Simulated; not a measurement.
The cost of calculations on MoHg2CTe2

The system is a crystal of composition MoHg2CTe2. A run at the r²SCAN level (6 atoms, 12×12×2 k mesh) took 38 s, on 1 thread of an Intel Xeon Platinum 8375C (Ice Lake). Every run below took under five minutes.

Cell: 6 atoms, space group P3m1, edges of 3.345, 3.345 and 14.722 Å, angles of 90°, 90° and 120°, 23.78 Å³ per atom. Single points with forces and stress, run with an electronic-structure code. Settings: a 12×12×2 k mesh; no spin polarisation. Hardware for each run: 1 thread of an Intel Xeon Platinum 8375C (Ice Lake).

Method  Basis        Gap (eV)  Pressure (GPa)  Largest force (eV/Å)  Wall time  Notes
PBE     PAW, 420 eV  none      0.0             0.001                 2.1 min    also bands on a path, DOS, Bader charges, populations and fields on a grid
r²SCAN  PAW, 500 eV  none      −1.4            0.282                 38 s

No cost ratio is given, since the runs differ in settings.

The r²SCAN run was launched with:
    dft run input.yaml --threads 1 --pin off --max-ram 2560MiB --backend cpu --events-out ev --progress --plain --runs-dir out

Times are wall-clock times, each measured once on a host shared with other jobs, which makes it rough. The times of the program are those of a development build of December 2026. Results belong to these settings; their convergence is not shown here.
